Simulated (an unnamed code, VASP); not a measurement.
# The cost of calculations on Tl2BiN3

The system is a crystal of composition Tl2BiN3. A relaxation of cell and atoms at the r²SCAN+rVV10 level (6 atoms, 8×8×8 k mesh) took 3.5 min in the unnamed code, on 2 threads of an Intel Xeon 6975P-C (Granite Rapids).

Starting cell: 6 atoms, space group Immm, edges of 7.295 Å, angles of 153.6°, 145.9° and 43.6°, 16.10 Å³ per atom. Relaxation of cell and atoms, run with the unnamed code. Settings: plane waves to 500 eV with PAW; an 8×8×8 k mesh; no spin polarisation. r²SCAN+rVV10 took 3.5 min on 2 threads of an Intel Xeon 6975P-C (Granite Rapids). Result: relaxed volume 16.10 Å³/atom, no gap.

The cell is the same as at the start above. Single point with forces and stress, computed with VASP 6.6.1. Settings: plane waves to 600 eV with PAW (Bi_d, N, Tl_d); an 8×8×8 k mesh; no spin polarisation; PBEsol. Result: no gap, pressure 0.1 GPa, largest force 0.007 eV/Å.

The r²SCAN+rVV10 run was launched with `dft run input.yaml --threads 2 --pin off --max-ram 2211MiB --backend cpu --events-out ev --progress --plain --runs-dir out`.

Times are wall-clock times, each measured once on a host shared with other jobs, which makes it rough. The times of the unnamed code are those of a development build of December 2026. Results belong to these settings; their convergence is not shown here.
